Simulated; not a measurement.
Timings for C2H10B2Si: PBE, CCSD(T) and more

C2H10B2Si (SMILES CCBB[SiH3]) has 15 atoms, and is taken here as neutral and with spin multiplicity 1. A run at the CCSD(T)/def2-TZVPP level (306 basis functions) took 12 min, on 4 threads of an Arm Neoverse V2.

Neighbour distances include: B–Si 2.02 Å, C–C 1.52 Å, B–C 1.56 Å, B–B 1.62 Å. Single points, computed with an electronic-structure code. Each run used 4 threads of an Arm Neoverse V2.

Method     Basis                       Energy (hartree)  Correlation energy (hartree)  HOMO–LUMO gap (eV)  Dipole (D)  Wall time  Notes
PBE-D4     def2-TZVPP (306 functions)  −421.06087        –                             3.42                0.86        2.7 s      also forces
r²SCAN-D4  def2-TZVPP (306 functions)  −421.30197        –                             3.96                0.86        4.7 s      also forces
B3LYP-D4   def2-TZVPP (306 functions)  −421.47866        –                             5.24                0.81        4.8 s      also forces
PBE0-D4    def2-TZVPP (306 functions)  −421.12490        –                             5.59                –           2.9 s
ωB97X-V    def2-TZVPP (306 functions)  −421.34065        –                             10.14               –           8.0 s
B2PLYP     def2-TZVPP (306 functions)  −421.15598        –                             –                   –           6.0 s      9 frozen orbitals
MP2        def2-QZVPP (598 functions)  −420.59965        −0.71930                      –                   –           27 s       9 frozen orbitals
CCSD(T)    def2-TZVPP (306 functions)  −420.64441        −0.77918                      –                   –           12 min     9 frozen orbitals

On like hardware and at like settings, r²SCAN-D4/def2-TZVPP took about 1.8 times as long as PBE-D4/def2-TZVPP, and B3LYP-D4/def2-TZVPP about 1.8 times. No ratio to PBE-D4/def2-TZVPP is drawn for the other higher levels, since the runs differ in settings.

The CCSD(T)/def2-TZVPP run was launched with:
    dft run in.yaml --threads 4 --pin off --events-out ev --progress --plain --max-ram 10444MiB

Each time is the wall time of a single run on a host shared with other jobs, which makes it rough. The times of the program are those of a development build of December 2026. Unless noted, its times include a search for a lower state from other starts. Results belong to these settings; their convergence is not shown here.
